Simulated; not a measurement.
CH7AlBN: results and run times by method

CH7AlBN (SMILES B[NH+](C)[AlH]) has 11 atoms, and is taken here with a charge of +1 and with spin multiplicity 2. A run at the r²SCAN-D4/def2-SVP level (95 basis functions) finished in 3.3 s, on 2 threads of an Arm Neoverse V1.

Neighbour distances include: Al–N 2.06 Å, C–N 1.48 Å, B–N 1.45 Å, Al–H 1.55 Å. Single points, computed with an electronic-structure code. Settings: unrestricted. Each run used 2 threads of an Arm Neoverse V1.

Method     Basis                    Energy (hartree)  Wall time  Notes
r²SCAN-D4  def2-SVP (95 functions)  −363.78496        3.3 s      no search from other starts
HF         STO-3G (31 functions)    −358.47086        0.16 s

No ratio is drawn from the two times, since the runs differ in settings.

The r²SCAN-D4/def2-SVP run was launched with:
    dft run input.yaml --threads 2 --pin off --max-ram 4350MiB --events-out events.jsonl --progress --plain --runs-dir runs

Each time is the wall time of a single run on a shared host, where other jobs can slow it. The program was a development build of December 2026, and later builds may differ in speed. Unless noted, its times include a search for a lower state from other starts. The results hold for the settings shown, and need not be converged.
